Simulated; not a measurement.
# SiH3OCl2F at 12 levels of theory: results, times and hardware

SiH3OCl2F has 8 atoms, and is taken here as neutral and with spin multiplicity 1. A run at the CCSD(T)/def2-TZVPP level (230 basis functions) needed 82 s, on 4 threads of a virtual AMD Turin. Every run below took under five minutes.

Neighbour distances: Si–Cl 2.02 to 2.03 Å, Si–F 1.59 Å, Si–H 1.47 Å, O–H 0.96 Å. No bond of normal length joins SiHCl2F and H2O, which come within 2.41 Å. The geometry need not be a minimum. Single points, run with an electronic-structure code. Hardware for each run: 4 threads of a virtual AMD Turin.

| Method | Basis | Energy (hartree) | Correlation energy (hartree) | HOMO–LUMO gap (eV) | Wall time | Notes |
| --- | --- | --- | --- | --- | --- | --- |
| BLYP-D4 | def2-TZVPP (230 functions) | −1387.04027 | – | – | 1.9 s |  |
| PBE-D4 | def2-TZVPP (230 functions) | −1386.36117 | – | – | 1.7 s |  |
| B97M-V | def2-TZVPP (230 functions) | −1386.68791 | – | – | 5.5 s |  |
| r²SCAN-D4 | def2-TZVPP (230 functions) | −1386.89847 | – | – | 3.0 s |  |
| HF | STO-3G (40 functions) | −1368.47328 | – | – | 0.25 s |  |
| B3LYP-D4 | def2-TZVPP (230 functions) | −1387.12147 | – | – | 2.5 s |  |
| PBE0-D4 | def2-TZVPP (230 functions) | −1386.46389 | – | 9.10 | 3.3 s |  |
| ωB97M-V | def2-TZVPP (230 functions) | −1386.94789 | – | – | 6.0 s |  |
| B2PLYP | def2-TZVPP (230 functions) | −1386.58124 | – | – | 4.0 s | 17 frozen orbitals |
| MP2 | def2-QZVPP (414 functions) | −1385.42440 | −1.10152 | – | 14 s | 17 frozen orbitals |
| RPA@PBE | def2-TZVPP (230 functions) | −1385.80983 | −1.59329 | – | 3.8 s | 17 frozen orbitals |
| CCSD(T) | def2-TZVPP (230 functions) | −1385.36551 | −1.08620 | – | 82 s | 17 frozen orbitals |

With matching settings and hardware, B2PLYP/def2-TZVPP took about 2.4 times as long as PBE-D4/def2-TZVPP, RPA@PBE/def2-TZVPP about 2.2 times and CCSD(T)/def2-TZVPP about 48 times. No ratio to PBE-D4/def2-TZVPP is drawn for MP2/def2-QZVPP, since the runs differ in settings.

The CCSD(T)/def2-TZVPP run was launched with `dft run in.yaml --threads 4 --pin off --events-out ev --progress --plain --max-ram 9574MiB`.

Each time is the wall time of a single run on a host shared with other jobs, which makes it rough. The times of the program are those of a development build of December 2026. Unless noted, its times include a search for a lower state from other starts. Results belong to these settings; their convergence is not shown here.
